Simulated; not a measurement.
# The cost of calculations on Pb3Te3

Pb3Te3 has 6 atoms, and is taken here as neutral and with spin multiplicity 1. A run at the CCSD(T)/def2-SVP level (156 basis functions) took 1.7 min, on 4 threads of an AMD EPYC 7B13 (Zen 3), building on an earlier run. Every run below took under five minutes.

Neighbour distances: Pb–Pb 3.45 Å, Pb–Te 2.90 to 3.13 Å. Single points, computed with an electronic-structure code. Settings: no search from other starts; core potential; started from an earlier run. Each run used 4 threads of an AMD EPYC 7B13 (Zen 3).

| Method | Basis | Energy (hartree) | Correlation energy (hartree) | HOMO–LUMO gap (eV) | Dipole (D) | Wall time | Notes |
| --- | --- | --- | --- | --- | --- | --- | --- |
| PBE-D4 | def2-TZVP (300 functions) | −1383.12869 | – | 1.24 | 4.10 | 6.0 s | also forces |
| B97M-V | def2-TZVP (300 functions) | −1382.96439 | – | 1.41 | – | 19 s |  |
| r²SCAN-D4 | def2-TZVP (300 functions) | −1383.61324 | – | 1.45 | – | 10 s |  |
| HF | def2-TZVP (300 functions) | −1376.79398 | – | 6.63 | – | 17 s |  |
| PBE0-D4 | def2-TZVP (300 functions) | −1383.07427 | – | 2.60 | – | 16 s |  |
| r²SCANh-D4 | def2-TZVP (300 functions) | −1383.50674 | – | 1.96 | – | 16 s |  |
| MP2 | def2-TZVP (300 functions) | −1379.40105 | −2.60702 | – | – | 17 s | 24 frozen orbitals |
| RPA@PBE | def2-TZVP (300 functions) | −1379.88809 | −3.19362 | – | – | 21 s | 24 frozen orbitals |
| CCSD(T) | def2-SVP (156 functions) | −1377.45192 | −0.70086 | – | – | 1.7 min | 24 frozen orbitals |

No ratio to PBE-D4/def2-TZVP is drawn for the higher levels, since the runs differ in settings.

The CCSD(T)/def2-SVP run was launched with `dft run in.yaml --threads 4 --pin off --events-out ev --progress --plain --max-ram 4787MiB`.

Each time is the wall time of a single run on a shared host, where other jobs can slow it. The program was a development build of December 2026, and later builds may differ in speed. Results belong to these settings; their convergence is not shown here.
